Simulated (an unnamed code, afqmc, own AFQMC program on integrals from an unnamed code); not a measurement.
# What PBE and full CI cost for HfB

HfB has 2 atoms, and is taken here as neutral and with spin multiplicity 4, which need not be its ground state. A run at the full CI/def2-SVP level (46 basis functions) finished in 4.6 min in the unnamed code, on one NVIDIA H100 GPU and 5 threads of an AMD EPYC 7R13 (Zen 3).

Neighbour distances: Hf–B 2.17 Å. Single points, run with the unnamed code. Settings: core potential.

| Method | Basis | Energy (hartree) | Correlation energy (hartree) | Wall time | Hardware | Notes |
| --- | --- | --- | --- | --- | --- | --- |
| PBE | def2-TZVPP (87 functions) | −72.60322 | – | 22 s | 1 thread, AMD EPYC 7R13 (Zen 3) | unrestricted |
| B97M-V | def2-TZVPP (87 functions) | −72.63460 | – | 53 s | 1 thread, AMD EPYC 7R13 (Zen 3) | unrestricted |
| r²SCAN | def2-TZVPP (87 functions) | −72.62437 | – | 50 s | 1 thread, AMD EPYC 7R13 (Zen 3) | unrestricted |
| HF | def2-TZVPP (87 functions) | −71.95766 | – | 6.5 s | 1 thread, AMD EPYC 7R13 (Zen 3) | unrestricted |
| B3LYP | def2-TZVPP (87 functions) | −72.64141 | – | 6.5 s | 1 thread, AMD EPYC 7R13 (Zen 3) | unrestricted |
| PBE0 | def2-TZVPP (87 functions) | −72.56995 | – | 19 s | 1 thread, AMD EPYC 7R13 (Zen 3) | unrestricted |
| ωB97M-V | def2-TZVPP (87 functions) | −72.52912 | – | 25 s | 1 thread, AMD EPYC 7R13 (Zen 3) | unrestricted |
| B2PLYP | def2-TZVPP (87 functions) | −72.42231 | – | 22 s | 1 thread, AMD EPYC 7R13 (Zen 3) | 5 frozen orbitals; unrestricted |
| RPA@PBE | def2-TZVPP (87 functions) | −72.23445 | −0.30284 | 23 s | 1 thread, AMD EPYC 7R13 (Zen 3) | 5 frozen orbitals; unrestricted |
| CCSD(T) | def2-TZVPP (87 functions) | −72.12754 | −0.17802 | 27 s | 1 thread, AMD EPYC 7R13 (Zen 3) | 5 frozen orbitals; restricted open-shell |
| CCSDT(Q) | def2-TZVPP (87 functions) | −72.13062 | −0.18109 | 29 s | 1 × NVIDIA H100 + 2 threads, AMD EPYC 7R13 (Zen 3) | 5 frozen orbitals; restricted open-shell |
| CCSDTQ | def2-SVP (46 functions) | −72.06164 | −0.15601 | 20 s | 1 × NVIDIA H100 + 5 threads, AMD EPYC 7R13 (Zen 3) | 5 frozen orbitals; restricted open-shell |
| full CI | def2-SVP (46 functions) | −72.06155 | – | 4.6 min | 1 × NVIDIA H100 + 5 threads, AMD EPYC 7R13 (Zen 3) | 5 frozen orbitals; restricted open-shell |

No ratio to PBE/def2-TZVPP is drawn for the higher levels, because of different hardware or settings or searches for a lower state. ⟨S²⟩ of the unrestricted determinant reaches 4.37, against 3.75 for a pure spin state. CCSDT(Q)/def2-TZVPP lies 3.08 millihartree below CCSD(T)/def2-TZVPP. The T1 diagnostic reaches 0.072, so coupled cluster is less dependable here than usual.

Another geometry was used too. Neighbour distances: Hf–B 2.14 Å. Single point, run with afqmc (an in-house AFQMC program). Settings: def2-TZVPP (87 functions); unrestricted; 7 correlated electrons; integrals made beforehand; AFQMC/HF (phaseless, with the HF trial state; statistical error 0.76 millihartree) on one NVIDIA H100 GPU and 2 threads of an AMD EPYC 7R13 (Zen 3). Result: energy −72.11637 hartree.

The full CI/def2-SVP run was launched with `dft run in.yaml --threads 5 --pin off --events-out ev --progress --plain --max-ram 82944MiB --backend cuda --devices 0, --max-vram 75GiB`.

Each time is the wall time of a single run on a host shared with other jobs, which makes it rough. Other jobs may have used the GPU too. The unnamed code was a development build of December 2026, and later builds may differ in speed. Unless noted, its times include a search for a lower state from other starts. The results hold for the settings shown, and need not be converged.
